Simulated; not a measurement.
# AlSiNH4F2 at 2 levels of theory: results, times and hardware

AlSiNH4F2 has 9 atoms, and is taken here as neutral and with spin multiplicity 1. A run at the r²SCAN-D4/def2-SVP level (98 basis functions) finished in 0.92 s, on 2 threads of an Intel Xeon 6975P-C (Granite Rapids). Every run below took under ten seconds.

Neighbour distances include: Al–Si 2.59 Å, Al–F 1.66 to 1.67 Å, Si–N 1.75 Å, Al–N 2.24 Å. Single points, computed with an electronic-structure code. Each one ran with 2 threads of an Intel Xeon 6975P-C (Granite Rapids).

| Method | Basis | Energy (hartree) | HOMO–LUMO gap (eV) | Wall time | Notes |
| --- | --- | --- | --- | --- | --- |
| r²SCAN-D4 | def2-SVP (98 functions) | −788.34738 | 2.85 | 0.92 s | no search from other starts |
| HF | STO-3G (37 functions) | −776.79495 | – | 0.14 s |  |

No ratio is drawn from the two times, since the runs differ in settings.

The r²SCAN-D4/def2-SVP run was launched with `dft run input.yaml --threads 2 --pin off --max-ram 4350MiB --events-out events.jsonl --progress --plain --runs-dir runs`.

Times are wall-clock times, each measured once on a host shared with other jobs, which makes it rough. The program was a development build of December 2026, and later builds may differ in speed. Unless noted, its times include a search for a lower state from other starts. The results hold for the settings shown, and need not be converged.
